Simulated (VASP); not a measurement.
# How long does r²SCAN take for CoSi?

The system is a crystal of composition CoSi. A run at the r²SCAN level (2 atoms, 16×16×14 k mesh) took 5.6 min in VASP, with 1 MPI rank on an AMD EPYC (Zen 5). Every run below took under ten minutes.

Cell: 2 atoms, space group P4/mmm, edges of 2.617, 2.617 and 3.136 Å, angles of 90°, 10.74 Å³ per atom. Single points with forces, stress and populations, computed with VASP 6.6.1. Settings: plane waves to 520 eV with PAW (Co, Si); a 16×16×14 k mesh; spin-polarised.
- PBE: 2.2 min with 1 MPI rank on an Intel Xeon Platinum 8488C (Sapphire Rapids); no gap, pressure 0.1 GPa, net moment 0.24 μB
- r²SCAN: 5.6 min with 1 MPI rank on an AMD EPYC (Zen 5); no gap, pressure −7.1 GPa, net moment 0.44 μB

No ratio is drawn from the two times, since the runs differ in hardware and settings. The time of r²SCAN includes a first step with PBE, which took 84 s.

Each step of the r²SCAN run was launched with `mpirun -np 1 vasp_std > vasp.out`.

Times are wall-clock times, each measured once on a host shared with other jobs, which makes it rough. Results belong to these settings; their convergence is not shown here.
